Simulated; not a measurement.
# What r²SCAN and CCSD(T) cost for C4H6GeOSe

C4H6GeOSe (SMILES Oc1cc[se][c]1[GeH3]) has 13 atoms, and is taken here as neutral and with spin multiplicity 1. A run at the CCSD(T)/def2-SVP level (164 basis functions) needed 4.4 min, on 2 threads of an AMD EPYC (Zen 3). Every run below took under five minutes.

Neighbour distances include: C–Se 1.87 to 1.89 Å, Ge–C 1.94 Å, C–O 1.36 Å, C–C 1.36 to 1.44 Å. Single points, computed with an electronic-structure code. Each one ran with 2 threads of an AMD EPYC (Zen 3).
- MP2 (def2-TZVPP, 335 functions; 23 frozen orbitals): 56 s; energy −4706.49680 hartree, correlation energy −1.40956 hartree
- CCSD(T) (def2-SVP, 164 functions; 23 frozen orbitals): 4.4 min; energy −4705.51410 hartree, correlation energy −1.25271 hartree

No cost ratio is given, since the runs differ in settings.

Another geometry was used too. Neighbour distances include: C–Se 1.85 to 1.87 Å, Ge–C 1.94 Å, C–O 1.36 Å, C–C 1.35 to 1.42 Å. Single point, computed with an electronic-structure code. Settings: def2-SVP (164 functions); no search from other starts. r²SCAN-D4 took 8.1 s on 2 threads of an AMD EPYC (Zen 3). Result: energy −4708.92569 hartree, HOMO–LUMO gap 4.08 eV.

The CCSD(T)/def2-SVP run was launched with `dft run input.yaml --threads 2 --pin off --max-ram 5220MiB --events-out events.jsonl --progress --plain --runs-dir runs`.

Times are wall-clock times, each measured once on a host shared with other jobs, which makes it rough. The program was a development build of December 2026, and later builds may differ in speed. Unless noted, its times include a search for a lower state from other starts. Results belong to these settings; their convergence is not shown here.
